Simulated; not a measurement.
# C7H7Cl at 2 levels of theory: results, times and hardware

C7H7Cl (SMILES CC12C=CC1C(Cl)=C2) has 15 atoms, and is taken here as neutral and with spin multiplicity 1. A run at the r²SCAN-D4/def2-SVP level (151 basis functions) needed 2.2 s, on 4 threads of an Arm Neoverse V1. Every run below took under ten seconds.

Neighbour distances: C–Cl 1.70 Å, C–C 1.33 to 1.57 Å, C–H 1.07 to 1.09 Å. Single points, computed with an electronic-structure code. Each one ran with 4 threads of an Arm Neoverse V1.
- r²SCAN-D4 (def2-SVP, 151 functions; no search from other starts): 2.2 s; energy −730.50557 hartree
- HF (STO-3G, 51 functions): 0.24 s; energy −720.35907 hartree

No ratio is drawn from the two times, since the runs differ in settings.

The r²SCAN-D4/def2-SVP run was launched with `dft run input.yaml --threads 4 --pin off --max-ram 7830MiB --events-out events.jsonl --progress --plain --runs-dir runs`.

Times are wall-clock times, each measured once on a shared host, where other jobs can slow it. The program was a development build of December 2026, and later builds may differ in speed. Unless noted, its times include a search for a lower state from other starts. Results belong to these settings; their convergence is not shown here.
